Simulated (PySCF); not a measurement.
# Pb5: results and run times by method

Pb5 has 5 atoms, and is taken here as neutral and with spin multiplicity 3, which need not be its ground state. A run at the TPSSh level (130 basis functions) took 14 s in PySCF, on 4 threads of an Intel Xeon 6975P-C (Granite Rapids), building on an earlier run.

Neighbour distances: Pb–Pb 3.03 to 3.21 Å. Single points with forces, computed with PySCF 2.14.0. Settings: Pb def2-SVP with ECP60 (130 functions); unrestricted; density fitting; started from an earlier run. Each run used 4 threads of an Intel Xeon 6975P-C (Granite Rapids).
- BLYP: 9.4 s; energy −964.38453 hartree, dipole 0.02 D
- PBE: 8.8 s; energy −964.67384 hartree, dipole 0.03 D
- M06-L: 11 s; energy −965.11077 hartree, dipole 0.05 D
- TPSSh: 14 s; energy −964.20940 hartree, dipole 0.10 D

No ratio to PBE is drawn for M06-L or TPSSh, because of a start from an earlier run.

The TPSSh run was launched with `OMP_NUM_THREADS=4 python run.py`.

Each time is the wall time of a single run on a host shared with other jobs, which makes it rough. The results hold for the settings shown, and need not be converged.
